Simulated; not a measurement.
# HfSi2H4O3Cl2: results and run times by method

HfSi2H4O3Cl2 has 12 atoms, and is taken here with a charge of −1 and with spin multiplicity 2. A run at the PBE-QIDH/def2-SVP level (166 basis functions) needed 58 s, on 4 threads of an Arm Neoverse N1, building on an earlier run.

Neighbour distances include: Hf–Cl 2.37 Å, Hf–Si 3.35 Å, Hf–O 1.94 Å, Si–O 1.66 to 1.68 Å. Single points, computed with an electronic-structure code. Settings: def2-SVP (166 functions); unrestricted; no search from other starts; core potential. Each one ran with 4 threads of an Arm Neoverse N1.

| Method | Energy (hartree) | Wall time | Notes |
| --- | --- | --- | --- |
| PBE-D4 | −1774.41422 | 12 s | started from an earlier run |
| PBE0-D4 | −1774.51006 | 38 s |  |
| PBE-QIDH | −1773.89829 | 58 s | 23 frozen orbitals; started from an earlier run |

No ratio to PBE-D4 is drawn for PBE0-D4 or PBE-QIDH, because of different settings or a start from an earlier run. The highest filled level lies above zero in at least one run, where the extra charge is then held only by the finite basis.

The PBE-QIDH run was launched with `dft run in.yaml --threads 4 --pin off --events-out ev --progress --plain --max-ram 4787MiB`.

Each time is the wall time of a single run on a shared host, where other jobs can slow it. The program was a development build of December 2026, and later builds may differ in speed. Results belong to these settings; their convergence is not shown here.
